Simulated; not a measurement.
# Timings for C2H9GaO: r²SCAN and PBE0

C2H9GaO (SMILES [CH3][GaH-]([CH3])[OH2+]) has 13 atoms, and is taken here as neutral and with spin multiplicity 3, which need not be its ground state. A run at the PBE0/def2-TZVPD level (249 basis functions) finished in 1.8 min, on 2 threads of an Arm Neoverse V2.

Neighbour distances include: Ga–O 2.21 Å, Ga–C 1.98 to 1.99 Å, Ga–H 1.59 Å, O–H 0.97 Å. Single point, run with an electronic-structure code. Settings: def2-TZVPD (249 functions); unrestricted. PBE0 took 1.8 min on 2 threads of an Arm Neoverse V2. Result: energy −2081.13274 hartree.

Another geometry was used too. Neighbour distances include: Ga–O 2.20 Å, Ga–C 2.02 to 2.03 Å, Ga–H 1.59 Å, O–H 0.96 Å. Single point, computed with an electronic-structure code. Settings: def2-SVP (119 functions); unrestricted; no search from other starts. r²SCAN-D4 took 6.3 s on 2 threads of an Arm Neoverse V2. Result: energy −2081.03162 hartree.

The PBE0/def2-TZVPD run was launched with `dft run input.yaml --threads 2 --pin off --max-ram 5220MiB --events-out events.jsonl --progress --plain --runs-dir runs`.

Times are wall-clock times, each measured once on a host shared with other jobs, which makes it rough. The program was a development build of December 2026, and later builds may differ in speed. Unless noted, its times include a search for a lower state from other starts. Results belong to these settings; their convergence is not shown here.
